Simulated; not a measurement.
# CdZnO2 at 3 levels of theory: results, times and hardware

The system is a crystal of composition CdZnO2. A run at the r²SCAN level (8 atoms, 8×8×8 k mesh) finished in 25 s, on 2 threads of an Arm Neoverse V1. Every run below took under five minutes.

Cell: 8 atoms, space group I4_1/amd, edges of 5.458 Å, angles of 130.6°, 130.6° and 72.5°, 11.46 Å³ per atom. Single points with forces, stress and bands on a path, run with an electronic-structure code. Settings: an 8×8×8 k mesh; no spin polarisation. Hardware for each run: 2 threads of an Arm Neoverse V1.

| Method | Basis | Gap (eV) | Pressure (GPa) | Largest force (eV/Å) | Wall time |
| --- | --- | --- | --- | --- | --- |
| PBE | PAW, 420 eV | none | 6.3 | 0.024 | 9.8 s |
| r²SCAN | PAW, 500 eV | 0.53 | 0.0 | 0.001 | 25 s |

No cost ratio is given, since the runs differ in settings.

Starting cell: 8 atoms, space group I4_1/amd, edges of 5.455 Å, angles of 130.8°, 130.8° and 72.2°, 11.38 Å³ per atom. Relaxation of cell and atoms, computed with an electronic-structure code. Settings: plane waves to 500 eV with PAW; an 8×8×8 k mesh; no spin polarisation. r²SCAN+rVV10 took 66 s on 4 threads of an Arm Neoverse V1. Result: relaxed volume 11.33 Å³/atom, gap 0.52 eV.

The r²SCAN run was launched with `dft run input.yaml --threads 2 --pin off --max-ram 3686MiB --backend cpu --events-out ev --progress --plain --runs-dir out`.

Each time is the wall time of a single run on a host shared with other jobs, which makes it rough. The program was a development build of December 2026, and later builds may differ in speed. Gaps are read on the k mesh, which can miss the band edges. The results hold for the settings shown, and need not be converged.
